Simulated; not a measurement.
C2H8OSi at 2 levels of theory: results, times and hardware

C2H8OSi (SMILES C[SiH](C)O) has 12 atoms, and is taken here as neutral and with spin multiplicity 3, which need not be its ground state. A run at the PBE0/def2-TZVPD level (229 basis functions) needed 16 s, on 2 threads of an Intel Xeon Platinum 8488C (Sapphire Rapids). Every run below took under a minute.

Neighbour distances include: Si–O 1.68 Å, Si–C 1.87 to 1.88 Å, Si–H 1.50 Å, O–H 0.96 Å. Single point, computed with an electronic-structure code. Settings: def2-TZVPD (229 functions); unrestricted. PBE0 took 16 s on 2 threads of an Intel Xeon Platinum 8488C (Sapphire Rapids). Result: energy −445.33489 hartree.

Another geometry was used too. Neighbour distances include: Si–O 1.63 Å, Si–C 1.89 to 1.90 Å, Si–H 1.47 Å, O–H 0.95 Å. Single point, computed with an electronic-structure code. Settings: def2-SVP (100 functions); unrestricted; no search from other starts. r²SCAN-D4 took 2.0 s on 2 threads of an Intel Xeon Platinum 8488C (Sapphire Rapids). Result: energy −445.20699 hartree.

The PBE0/def2-TZVPD run was launched with:
    dft run input.yaml --threads 2 --pin off --max-ram 4350MiB --events-out events.jsonl --progress --plain --runs-dir runs

Times are wall-clock times, each measured once on a host shared with other jobs, which makes it rough. The times of the program are those of a development build of December 2026. Unless noted, its times include a search for a lower state from other starts. Results belong to these settings; their convergence is not shown here.
